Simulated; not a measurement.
# C5H7BSe: results and run times by method

C5H7BSe (SMILES Bc1cc(C)c[se]1) has 14 atoms, and is taken here as neutral and with spin multiplicity 1. A run at the CCSD(T)/def2-SVP level (151 basis functions) finished in 47 s, on 4 threads of an Arm Neoverse V1.

Neighbour distances include: C–Se 1.84 to 1.89 Å, C–C 1.39 to 1.50 Å, B–C 1.52 Å, C–H 1.09 to 1.10 Å. Single points, run with an electronic-structure code. Each one ran with 4 threads of an Arm Neoverse V1.
- MP2 (def2-TZVPP, 332 functions; 15 frozen orbitals): 14 s; energy −2619.17758 hartree, correlation energy −1.18728 hartree
- CCSD(T) (def2-SVP, 151 functions; 15 frozen orbitals): 47 s; energy −2618.52990 hartree, correlation energy −1.07552 hartree

No cost ratio is given, since the runs differ in settings.

Another geometry was used too. Neighbour distances include: C–Se 1.84 to 1.89 Å, C–C 1.37 to 1.49 Å, B–C 1.52 Å, C–H 1.08 to 1.09 Å. Single point, run with an electronic-structure code. Settings: def2-SVP (151 functions); no search from other starts. r²SCAN-D4 took 2.7 s on 4 threads of an Arm Neoverse V1. Result: energy −2620.53148 hartree.

The CCSD(T)/def2-SVP run was launched with `dft run input.yaml --threads 4 --pin off --max-ram 7830MiB --events-out events.jsonl --progress --plain --runs-dir runs`.

Each time is the wall time of a single run on a host shared with other jobs, which makes it rough. The program was a development build of December 2026, and later builds may differ in speed. Unless noted, its times include a search for a lower state from other starts. Results belong to these settings; their convergence is not shown here.
